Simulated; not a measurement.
# VSi32C32 at 2 levels of theory: results, times and hardware

The system is a supercell of composition VSi32C32 with a charge of −1 per cell. A run at the HSE06 level (65 atoms, 1×1×1 shifted k mesh) took 4.5 min, on 7 threads of an Arm Neoverse V2. Every run below took under five minutes.

Starting cell: 65 atoms, edges of 8.714 Å, angles of 90°, 10.18 Å³ per atom. Relaxation of the atoms, computed with an electronic-structure code. Further output: populations. Settings: plane waves to 420 eV with PAW; a 1×1×1 shifted k mesh; spin-polarised; symmetry off. PBEsol took 59 s on 7 threads of an Arm Neoverse V2. Result: gap 0.16 eV, net moment 4.00 μB.

Cell: 65 atoms, edges of 8.714 Å, angles of 90°, 10.18 Å³ per atom. Its atoms' positions may differ from those above. Single point with forces, populations and analysis of states, run with an electronic-structure code. Settings: plane waves to 420 eV with PAW; a 1×1×1 shifted k mesh; spin-polarised; symmetry off. HSE06 took 4.5 min on 7 threads of an Arm Neoverse V2. Result: largest force 0.356 eV/Å.

At one k point in this cell, the results of HSE06 may be off.

The HSE06 run was launched with `dft run in.yaml --threads 7 --pin off --max-ram 13300MiB --runs-dir r --events-out ev --progress --plain`.

Times are wall-clock times, each measured once on a shared host, where other jobs can slow it. The times of the program are those of a development build of December 2026. With spin, its times can include a search for a lower state. Gaps lie between the cell's highest filled and lowest empty level on the k mesh. The 1×1×1 mesh is coarse, and a denser one would cost more. The results hold for the settings shown, and need not be converged.
